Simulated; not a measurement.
# The cost of calculations on K7Mg8AgF24

The system is a supercell of composition K7Mg8AgF24 with a charge of +1 per cell. A run at the HSE06 level (40 atoms, 1×1×1 shifted k mesh) needed 52 s, on one NVIDIA H100 GPU and 2 threads of an AMD EPYC 7R13 (Zen 3). Every run below took under five minutes.

Cell: 40 atoms, edges of 7.983 Å, angles of 90°, 12.72 Å³ per atom. Single points with forces, populations and analysis of states, run with an electronic-structure code. Settings: a 1×1×1 shifted k mesh; spin-polarised; symmetry off.
- r²SCAN (plane waves to 500 eV with PAW): 87 s on 2 threads of an AMD EPYC 7R13 (Zen 3); gap 0.95 eV, largest force 0.095 eV/Å, net moment 1.00 μB
- HSE06 (plane waves to 420 eV with PAW): 52 s on one NVIDIA H100 GPU and 2 threads of an AMD EPYC 7R13 (Zen 3); gap 2.55 eV, largest force 0.169 eV/Å, net moment 1.00 μB

No ratio is drawn from the two times, since the runs differ in hardware and settings.

The HSE06 run was launched with `dft run in.yaml --threads 2 --pin off --max-ram 30400MiB --runs-dir r --events-out ev --progress --plain --backend cuda --devices 0, --max-vram 18GiB`.

Times are wall-clock times, each measured once on a shared host, where other jobs can slow it. Other jobs may have used the GPU too. The program was a development build of December 2026, and later builds may differ in speed. With spin, its times can include a search for a lower state. Gaps lie between the cell's highest filled and lowest empty level on the k mesh. The 1×1×1 mesh is coarse, and a denser one would cost more. The results hold for the settings shown, and need not be converged.
